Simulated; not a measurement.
# The cost of calculations on Cs2GeBr4

The system is a crystal of composition Cs2GeBr4. A run at the r²SCAN level (7 atoms, 6×6×4 k mesh) finished in 63 s, on 1 thread of an Intel Xeon Platinum 8488C (Sapphire Rapids). Every run below took under five minutes.

Cell: 7 atoms, space group C2/m, edges of 7.482, 7.482 and 9.404 Å, angles of 114°, 114° and 34.6°, 38.64 Å³ per atom. Single points with forces and stress, run with an electronic-structure code. Settings: a 6×6×4 k mesh; no spin polarisation. Each one ran with 1 thread of an Intel Xeon Platinum 8488C (Sapphire Rapids).
- PBE (plane waves to 420 eV with PAW; also bands on a path, DOS, Bader charges, populations and fields on a grid): 3.5 min; gap 2.35 eV, pressure 0.0 GPa, largest force 0.007 eV/Å
- r²SCAN (plane waves to 500 eV with PAW): 63 s; gap 2.60 eV, pressure −0.7 GPa, largest force 0.056 eV/Å

No ratio is drawn from the two times, since the runs differ in settings.

Starting cell: 7 atoms, space group C2/m, edges of 7.139, 7.139 and 9.225 Å, angles of 113.2°, 113.2° and 35.1°, 35.21 Å³ per atom. Relaxation of cell and atoms, computed with an electronic-structure code. Further output: fields on a grid. Settings: plane waves to 500 eV with PAW; a 6×6×4 k mesh; no spin polarisation. r²SCAN+rVV10 took 2.7 min on 4 threads of an Arm Neoverse V1. Result: relaxed volume 35.54 Å³/atom, gap 2.58 eV.

The r²SCAN run was launched with `dft run input.yaml --threads 1 --pin off --max-ram 2560MiB --backend cpu --events-out ev --progress --plain --runs-dir out`.

Times are wall-clock times, each measured once on a host shared with other jobs, which makes it rough. The program was a development build of December 2026, and later builds may differ in speed. Gaps are read on the k mesh, which can miss the band edges. The results hold for the settings shown, and need not be converged.
